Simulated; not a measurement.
# Timings for C2H8FSi2: PBE0, CCSD(T) and more

C2H8FSi2 has 13 atoms, and is taken here with a charge of +1 and with spin multiplicity 1. A run at the CCSD(T)/def2-SVP level (118 basis functions) needed 13 s, on 2 threads of an Arm Neoverse V1.

Neighbour distances include: Si–Si 2.73 Å, Si–F 1.82 to 1.86 Å, Si–C 1.84 to 1.88 Å, Si–H 1.47 Å. Single points, computed with an electronic-structure code. Each run used 2 threads of an Arm Neoverse V1.

| Method | Basis | Energy (hartree) | Correlation energy (hartree) | HOMO–LUMO gap (eV) | Wall time | Notes |
| --- | --- | --- | --- | --- | --- | --- |
| PBE0 | def2-SVPD (175 functions) | −758.91485 | – | 7.74 | 6.9 s | also forces |
| MP2 | def2-TZVPP (289 functions) | −758.45570 | −0.82453 | – | 8.7 s | 13 frozen orbitals |
| CCSD(T) | def2-SVP (118 functions) | −757.93702 | −0.72905 | – | 13 s | 13 frozen orbitals |

No ratio to PBE0/def2-SVPD is drawn for MP2/def2-TZVPP or CCSD(T)/def2-SVP, since the runs differ in settings.

The CCSD(T)/def2-SVP run was launched with `dft run input.yaml --threads 2 --pin off --max-ram 4350MiB --events-out events.jsonl --progress --plain --runs-dir runs`.

Each time is the wall time of a single run on a shared host, where other jobs can slow it. The times of the program are those of a development build of December 2026. Unless noted, its times include a search for a lower state from other starts. The results hold for the settings shown, and need not be converged.
